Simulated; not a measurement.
# How long does CCSD(T) take for GaHSO?

GaHSO (SMILES [OH][Ga+][S-]) has 4 atoms, and is taken here as neutral and with spin multiplicity 1. A run at the CCSD(T)/def2-TZVPP level (135 basis functions) finished in 15 s, on 2 threads of an Arm Neoverse V1. Every run below took under a minute.

Neighbour distances: Ga–S 2.01 Å, Ga–O 1.75 Å, O–H 0.96 Å. Single points, run with an electronic-structure code. Each one ran with 2 threads of an Arm Neoverse V1.
- PBE0 (def2-TZVPD, 149 functions; also forces): 3.0 s; energy −2398.49884 hartree, HOMO–LUMO gap 5.11 eV, dipole 3.63 D
- CCSD(T) (def2-TZVPP, 135 functions; 15 frozen orbitals): 15 s; energy −2396.98364 hartree, correlation energy −0.66096 hartree

No ratio is drawn from the two times, since the runs differ in settings.

Another geometry was used too. Neighbour distances: Ga–S 2.10 Å, Ga–O 1.69 Å, O–H 0.95 Å. Single point, run with an electronic-structure code. Settings: def2-SVP (69 functions); no search from other starts. r²SCAN-D4 took 1.1 s on 2 threads of an Arm Neoverse V1. Result: energy −2398.40679 hartree.

The CCSD(T)/def2-TZVPP run was launched with `dft run input.yaml --threads 2 --pin off --max-ram 4350MiB --events-out events.jsonl --progress --plain --runs-dir runs`.

Each time is the wall time of a single run on a shared host, where other jobs can slow it. The program was a development build of December 2026, and later builds may differ in speed. Unless noted, its times include a search for a lower state from other starts. The results hold for the settings shown, and need not be converged.
